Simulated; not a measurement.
# The cost of calculations on CH6AlB

CH6AlB (SMILES [BH2][AlH][CH3]) has 9 atoms, and is taken here as neutral and with spin multiplicity 1. A run at the CCSD(T)/def2-TZVPP level (188 basis functions) finished in 32 s, on 2 threads of an Arm Neoverse V1. Every run below took under a minute.

Neighbour distances include: Al–C 1.96 Å, Al–B 2.12 Å, Al–H 1.60 Å, C–H 1.09 to 1.10 Å. Single points, computed with an electronic-structure code. Each run used 2 threads of an Arm Neoverse V1.

| Method | Basis | Energy (hartree) | Correlation energy (hartree) | HOMO–LUMO gap (eV) | Dipole (D) | Wall time | Notes |
| --- | --- | --- | --- | --- | --- | --- | --- |
| LDA | def2-TZVPP (188 functions) | −307.19554 | – | 2.65 | – | 1.1 s |  |
| BLYP-D4 | def2-TZVPP (188 functions) | −308.93505 | – | 2.92 | – | 2.1 s |  |
| B97M-V | def2-TZVPP (188 functions) | −308.92308 | – | 3.32 | – | 9.0 s |  |
| r²SCAN-D4 | def2-TZVPP (188 functions) | −308.89058 | – | 3.44 | 0.71 | 4.2 s | also forces |
| BHLYP-D4 | def2-TZVPP (188 functions) | −308.93711 | – | 7.18 | – | 2.6 s |  |
| HSE06-D4 | def2-TZVPP (188 functions) | −308.75042 | – | 4.24 | – | 2.7 s |  |
| PBE0-D4 | def2-TZVPP (188 functions) | −308.76191 | – | 5.02 | – | 2.5 s |  |
| PBE-QIDH | def2-TZVPP (188 functions) | −308.65947 | – | – | – | 4.1 s | 7 frozen orbitals |
| MP2 | def2-QZVPP (364 functions) | −308.33910 | −0.38321 | – | – | 20 s | 7 frozen orbitals |
| RPA@PBE | def2-TZVPP (188 functions) | −308.60255 | −0.68909 | – | – | 5.5 s | 7 frozen orbitals |
| CCSD(T) | def2-TZVPP (188 functions) | −308.36554 | −0.42007 | – | – | 32 s | 7 frozen orbitals |

With matching settings and hardware, PBE-QIDH/def2-TZVPP took about 3.6 times as long as LDA/def2-TZVPP, RPA@PBE/def2-TZVPP about 4.8 times and CCSD(T)/def2-TZVPP about 27 times. No ratio to LDA/def2-TZVPP is drawn for r²SCAN-D4/def2-TZVPP or MP2/def2-QZVPP, since the runs differ in settings.

The CCSD(T)/def2-TZVPP run was launched with `dft run in.yaml --threads 2 --pin off --events-out ev --progress --plain --max-ram 4352MiB`.

Each time is the wall time of a single run on a shared host, where other jobs can slow it. The program was a development build of December 2026, and later builds may differ in speed. Unless noted, its times include a search for a lower state from other starts. The results hold for the settings shown, and need not be converged.
